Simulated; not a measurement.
# The cost of calculations on SiHOBr3

SiHOBr3 has 6 atoms, and is taken here as neutral and with spin multiplicity 3, which need not be its ground state. A run at the CCSD(T)/def2-SVP level (133 basis functions) finished in 3.4 min, on 2 threads of an Arm Neoverse V1. Every run below took under five minutes.

Neighbour distances: Br–Br 2.94 Å, Si–Br 2.22 to 2.31 Å, Si–O 1.65 Å, O–H 0.97 Å. Single points, run with an electronic-structure code. Settings: unrestricted. Each one ran with 2 threads of an Arm Neoverse V1.
- MP2 (def2-TZVPP, 231 functions; 33 frozen orbitals): 63 s; energy −8082.90343 hartree, correlation energy −1.14662 hartree
- CCSD(T) (def2-SVP, 133 functions; 33 frozen orbitals): 3.4 min; energy −8081.58178 hartree, correlation energy −0.97956 hartree

No ratio is drawn from the two times, since the runs differ in settings.

The CCSD(T)/def2-SVP run was launched with `dft run input.yaml --threads 2 --pin off --max-ram 6090MiB --events-out events.jsonl --progress --plain --runs-dir runs`.

Each time is the wall time of a single run on a shared host, where other jobs can slow it. The program was a development build of December 2026, and later builds may differ in speed. Unless noted, its times include a search for a lower state from other starts. The results hold for the settings shown, and need not be converged.
